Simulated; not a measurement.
Timings for SnH2F2: PBE, MP2 and more

SnH2F2 has 5 atoms, and is taken here with a charge of −1 and with spin multiplicity 2. A run at the MP2/def2-TZVPP level (140 basis functions) needed 3.0 s, on 1 thread of an Intel Xeon 6975P-C (Granite Rapids). Every run below took under ten seconds.

Neighbour distances: Sn–F 1.99 to 2.05 Å, Sn–H 1.79 to 1.90 Å. Single points, run with an electronic-structure code. Settings: def2-TZVPP (140 functions); unrestricted; core potential. Each one ran with 1 thread of an Intel Xeon 6975P-C (Granite Rapids).

Method   Energy (hartree)  Correlation energy (hartree)  Wall time  Notes
PBE      −415.15596        –                             2.0 s
r²SCAN   −415.35006        –                             4.5 s
HF       −413.52731        –                             1.8 s
B3LYP    −415.42967        –                             2.8 s
PBE0-D4  −415.16100        –                             2.6 s
ωB97M-V  −415.24230        –                             9.3 s
MP2      −414.37025        −0.84294                      3.0 s      6 frozen orbitals

No ratio to PBE is drawn for the higher levels, because of searches for a lower state.

The MP2 run was launched with:
    dft run molecule.yaml --threads 1 --pin off --max-ram 3480MiB --events-out events.jsonl --progress --plain --runs-dir runs

Times are wall-clock times, each measured once on a host shared with other jobs, which makes it rough. The program was a development build of December 2026, and later builds may differ in speed. Unless noted, its times include a search for a lower state from other starts. The results hold for the settings shown, and need not be converged.
